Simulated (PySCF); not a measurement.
# The cost of calculations on C4H4NaO

C4H4NaO has 10 atoms, and is taken here with a charge of +1 and with spin multiplicity 1. A run at the PBE0-D3(BJ)/def2-TZVP level (211 basis functions) took 7.7 s in PySCF, on 1 thread of an AMD EPYC 7B13 (Zen 3). Every run below took under a minute.

Neighbour distances: Na–C 2.70 to 2.86 Å, C–O 1.35 Å, C–C 1.37 to 1.44 Å, C–H 1.09 Å. Single points, computed with PySCF 2.14.0 (with in-house routines). Settings: def2-TZVP (211 functions); density fitting. Each one ran with 1 thread of an AMD EPYC 7B13 (Zen 3).
- BLYP-D3(BJ): 21 s; energy −392.16583 hartree, HOMO–LUMO gap 4.10 eV
- BHandHLYP: 7.6 s; energy −392.08086 hartree, HOMO–LUMO gap 7.25 eV
- PBE0-D3(BJ): 7.7 s; energy −391.86577 hartree, HOMO–LUMO gap 6.11 eV

At the same numerical settings on the same kind of machine, PBE0-D3(BJ) took about 0.36 times as long as BLYP-D3(BJ). A ratio under one can come from fewer iterations or a quieter host.

Each time is the wall time of a single run on a shared host, where other jobs can slow it. Results belong to these settings; their convergence is not shown here.
